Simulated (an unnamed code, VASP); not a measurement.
# Be2As3P: PBEsol and r²SCAN

The system is a crystal of composition Be2As3P. A relaxation of cell and atoms at the r²SCAN+rVV10 level (6 atoms, 10×4×4 k mesh) took 6.8 min in the unnamed code, on 2 threads of an Intel Xeon at 2.5 GHz (Skylake/Cascade Lake).

Starting cell: 6 atoms, space group Pmm2, edges of 2.531, 5.174 and 7.267 Å, angles of 90°, 15.86 Å³ per atom. Relaxation of cell and atoms, run with the unnamed code. Settings: plane waves to 500 eV with PAW; a 10×4×4 k mesh; no spin polarisation. r²SCAN+rVV10 took 6.8 min on 2 threads of an Intel Xeon at 2.5 GHz (Skylake/Cascade Lake). Result: relaxed volume 17.75 Å³/atom, no gap.

The cell is the same as at the start above. Single point with forces and stress, computed with VASP 6.6.1. Settings: plane waves to 600 eV with PAW (As, Be, P); a 6×6×4 k mesh; no spin polarisation; PBEsol. Result: no gap, pressure 0.4 GPa, largest force 0.037 eV/Å.

The r²SCAN+rVV10 run was launched with `dft run input.yaml --threads 2 --pin off --max-ram 2211MiB --backend cpu --events-out ev --progress --plain --runs-dir out`.

Times are wall-clock times, each measured once on a shared host, where other jobs can slow it. The times of the unnamed code are those of a development build of December 2026. The results hold for the settings shown, and need not be converged.
